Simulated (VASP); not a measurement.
# The cost of calculations on Mo2NiSi2

The system is a crystal of composition Mo2NiSi2. A run at the r²SCAN level (5 atoms, 8×8×8 k mesh) finished in 11 min in VASP, with 1 MPI rank on an Intel Xeon.

Cell: 5 atoms, space group Immm, edges of 3.499, 4.946 and 4.946 Å, angles of 76.3°, 110.7° and 69.3°, 13.63 Å³ per atom. Single point with forces, stress and fields on a grid, run with VASP 6.6.1. Settings: plane waves to 660 eV with PAW (Mo_sv, Ni, Si); an 8×8×8 k mesh; no spin polarisation. r²SCAN took 11 min with 1 MPI rank on an Intel Xeon. Result: no gap, pressure −2.5 GPa, largest force 6.605 eV/Å.

The forces show that the atoms are well away from equilibrium. The time of r²SCAN includes a first step with PBE, which took 2.8 min.

Another cell: 5 atoms, space group Immm, edges of 3.553, 5.022 and 5.022 Å, angles of 76.3°, 110.7° and 69.3°, 14.27 Å³ per atom. Single point with forces and stress, computed with VASP 6.6.1. Settings: plane waves to 600 eV with PAW (Mo_sv, Ni, Si); an 8×8×8 k mesh; no spin polarisation. PBE took 2.4 min with 1 MPI rank on an Intel Xeon. Result: no gap, pressure −7.3 GPa, largest force 5.763 eV/Å.

The forces show that the atoms are well away from equilibrium.

Each step of the r²SCAN run was launched with `mpirun -np 1 vasp_std > vasp.out`.

Each time is the wall time of a single run on a shared host, where other jobs can slow it. The results hold for the settings shown, and need not be converged.
